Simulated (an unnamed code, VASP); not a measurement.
# Timings for Sr8Zr8O23: HSE06

The system is a supercell of composition Sr8Zr8O23 with a charge of +2 per cell. A run at the HSE06 level (39 atoms, 1×1×1 shifted k mesh) took 7.1 s in the unnamed code, on one NVIDIA GB200 GPU and 8 threads of an Arm Neoverse V2.

Cell: 39 atoms, edges of 8.260 Å, angles of 90°, 14.45 Å³ per atom. Single point with forces, populations and analysis of states, computed with the unnamed code. Settings: plane waves to 420 eV with PAW; a 1×1×1 shifted k mesh; no spin polarisation; symmetry off. HSE06 took 7.1 s on one NVIDIA GB200 GPU and 8 threads of an Arm Neoverse V2. Result: gap 4.53 eV, largest force 0.138 eV/Å.

Another structure of this composition: 39 atoms, edges of 8.130, 8.226 and 8.196 Å, angles of 90°, 14.06 Å³ per atom. Single point with forces, stress and fields on a grid, run with VASP 6.6.1. Settings: plane waves to 520 eV with PAW (O, Sr_sv, Zr_sv); a 1×1×1 shifted k mesh; no spin polarisation; PBEsol with 1 MPI rank on an AMD EPYC 7R13 (Zen 3). Result: largest force 0.052 eV/Å.

The HSE06 run was launched with `dft run in.yaml --threads 8 --pin off --max-ram 118750MiB --runs-dir r --events-out ev --progress --plain --backend cuda --devices 0, --max-vram 170GiB`.

Each time is the wall time of a single run on a host shared with other jobs, which makes it rough. Other jobs may have used the GPU too. The times of the unnamed code are those of a development build of December 2026. Gaps lie between the cell's highest filled and lowest empty level on the k mesh. The 1×1×1 mesh is coarse, and a denser one would cost more. Results belong to these settings; their convergence is not shown here.
